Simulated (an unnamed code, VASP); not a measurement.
# HgPb2Se3 at 2 levels of theory: results, times and hardware

The system is a crystal of composition HgPb2Se3. A relaxation of cell and atoms at the r²SCAN+rVV10 level (6 atoms, 6×6×2 k mesh) finished in 32 min in VASP, with 1 MPI rank on an Intel Xeon.

Starting cell: 6 atoms, space group P-3m1, edges of 4.233, 4.233 and 10.208 Å, angles of 90°, 90° and 120°, 26.41 Å³ per atom. Relaxation of cell and atoms, run with VASP 6.6.1. Settings: plane waves to 550 eV with PAW (Hg, Pb_d, Se); a 6×6×2 k mesh; no spin polarisation. r²SCAN+rVV10 took 32 min with 1 MPI rank on an Intel Xeon. Result: relaxed volume 27.03 Å³/atom, gap 0.22 eV.

The time of r²SCAN+rVV10 includes a first relaxation with PBE, which took 6.1 min.

Starting cell: 6 atoms, space group P1, edges of 4.279, 4.257 and 10.248 Å, angles of 90.1°, 89.7° and 120.5°, 26.79 Å³ per atom. Relaxation of cell and atoms, run with the unnamed code. Further output: fields on a grid. Settings: plane waves to 420 eV with PAW; a 6×6×2 k mesh; no spin polarisation; PBEsol. Result: relaxed volume 27.38 Å³/atom, gap 0.55 eV.

Each step of the r²SCAN+rVV10 run was launched with `mpirun -np 1 vasp_std > vasp.out`.

Each time is the wall time of a single run on a host shared with other jobs, which makes it rough. The unnamed code was a development build of December 2026. Gaps are read on the k mesh, which can miss the band edges. The results hold for the settings shown, and need not be converged.
